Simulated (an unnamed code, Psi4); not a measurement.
# What CCSD(T) cost for HF2

HF2 has 3 atoms, and is taken here with a charge of −1 and with spin multiplicity 1. A run at the CCSD(T)/def2-TZVPD level (87 basis functions) took 15 s in the unnamed code, on 1 thread of an Arm Neoverse V2.

Neighbour distances: F–H 1.06 Å. No bond of normal length joins HF and F, which come within 1.72 Å. Single point with forces, computed with the unnamed code. Settings: def2-TZVPD (87 functions). CCSD(T) took 15 s on 1 thread of an Arm Neoverse V2. Result: energy −200.08932 hartree, correlation energy −0.58079 hartree.

Another geometry was used too. Neighbour distances: F–H 0.99 Å. No bond of normal length joins HF and F, which come within 1.62 Å. Single point, run with Psi4 1.11. Settings: STO-3G (11 functions); density fitting; ωB97X-D. Result: energy −197.02409 hartree, HOMO–LUMO gap 14.54 eV.

The highest filled level lies above zero in at least one run, where the extra charge is then held only by the finite basis.

The CCSD(T)/def2-TZVPD run was launched with `dft run input.yaml --threads 1 --pin off --max-ram 2560MiB --backend cpu --events-out ev --progress --plain --runs-dir out`.

Each time is the wall time of a single run on a shared host, where other jobs can slow it. The times of the unnamed code are those of a development build of December 2026. Unless noted, its times include a search for a lower state from other starts. Results belong to these settings; their convergence is not shown here.
